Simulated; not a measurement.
# Ge3H7OCl: results and run times by method

Ge3H7OCl has 12 atoms, and is taken here as neutral and with spin multiplicity 1. A run at the CCSD(T)/def2-TZVPP level (315 basis functions) needed 11 s, on one NVIDIA H100 GPU and 4 threads of an AMD EPYC 7R13 (Zen 3). Every run below took under a minute.

Neighbour distances include: Ge–Ge 2.43 to 2.44 Å, Ge–Cl 2.18 Å, Ge–O 1.78 Å, Ge–H 1.53 to 1.54 Å. The geometry need not be a minimum. Single points, run with an electronic-structure code. Each one ran with one NVIDIA H100 GPU and 4 threads of an AMD EPYC 7R13 (Zen 3).

| Method | Basis | Energy (hartree) | Correlation energy (hartree) | HOMO–LUMO gap (eV) | Wall time | Notes |
| --- | --- | --- | --- | --- | --- | --- |
| BLYP-D4 | def2-TZVPP (315 functions) | −6770.93751 | – | – | 5.5 s |  |
| PBE-D4 | def2-TZVPP (315 functions) | −6769.56507 | – | – | 5.5 s |  |
| B97M-V | def2-TZVPP (315 functions) | −6769.47699 | – | – | 7.5 s |  |
| r²SCAN-D4 | def2-TZVPP (315 functions) | −6770.68933 | – | – | 2.7 s |  |
| B3LYP-D4 | def2-TZVPP (315 functions) | −6770.95743 | – | – | 4.9 s |  |
| PBE0-D4 | def2-TZVPP (315 functions) | −6769.76912 | – | 6.93 | 4.7 s |  |
| ωB97M-V | def2-TZVPP (315 functions) | −6770.36604 | – | – | 4.2 s |  |
| PBE-QIDH | def2-TZVPP (315 functions) | −6768.68648 | – | – | 4.6 s | 33 frozen orbitals |
| MP2 | def2-QZVPP (604 functions) | −6766.85719 | −2.04100 | – | 8.0 s | 33 frozen orbitals |
| RPA@PBE | def2-TZVPP (315 functions) | −6766.48754 | −1.92593 | – | 5.5 s | 33 frozen orbitals |
| CCSD(T) | def2-TZVPP (315 functions) | −6765.97029 | −1.29683 | – | 11 s | 33 frozen orbitals |

No ratio to PBE-D4/def2-TZVPP is drawn for the higher levels, because of different settings or a GPU on a shared host.

The CCSD(T)/def2-TZVPP run was launched with `dft run in.yaml --threads 4 --pin off --events-out ev --progress --plain --max-ram 66560MiB --backend cuda --devices 0, --max-vram 37GiB`.

Each time is the wall time of a single run on a shared host, where other jobs can slow it. Other jobs may have used the GPU too. The program was a development build of December 2026, and later builds may differ in speed. Unless noted, its times include a search for a lower state from other starts. Results belong to these settings; their convergence is not shown here.
